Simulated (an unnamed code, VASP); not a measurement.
# The cost of calculations on Hf2Hg

The system is a crystal of composition Hf2Hg. A run at the HSE06 level (6 atoms, 2×2×2 k mesh) needed 14 min in VASP, with 1 MPI rank on an Intel Xeon Platinum 8481C (Sapphire Rapids).

Starting cell: 6 atoms, space group Fd-3m, edges of 5.677 Å, angles of 60°, 21.56 Å³ per atom. Relaxations of cell and atoms, run with the unnamed code. Settings: no spin polarisation. Hardware for each run: 1 thread of an Arm Neoverse V2.
- PBE (plane waves to 420 eV with PAW; 4×4×4 mesh): relaxed volume 22.79 Å³/atom, no gap
- r²SCAN (plane waves to 500 eV with PAW; 8×8×8 mesh): relaxed volume 22.05 Å³/atom, no gap

Another cell: 6 atoms, space group Fd-3m, edges of 5.791 Å, angles of 60°, 22.89 Å³ per atom. Single point, computed with VASP 6.6.1. Settings: plane waves to 400 eV with PAW (Hf_pv, Hg); a 2×2×2 k mesh; no spin polarisation. HSE06 took 14 min with 1 MPI rank on an Intel Xeon Platinum 8481C (Sapphire Rapids). Result: no gap, pressure 0.8 GPa.

The time of HSE06 includes a first step with PBE, which took 27 s.

Each step of the HSE06 run was launched with `mpirun -np 1 vasp_std > vasp.out`.

Each time is the wall time of a single run on a host shared with other jobs, which makes it rough. The unnamed code was a development build of December 2026. The 2×2×2 mesh is coarse, and a denser one would cost more. The results hold for the settings shown, and need not be converged.
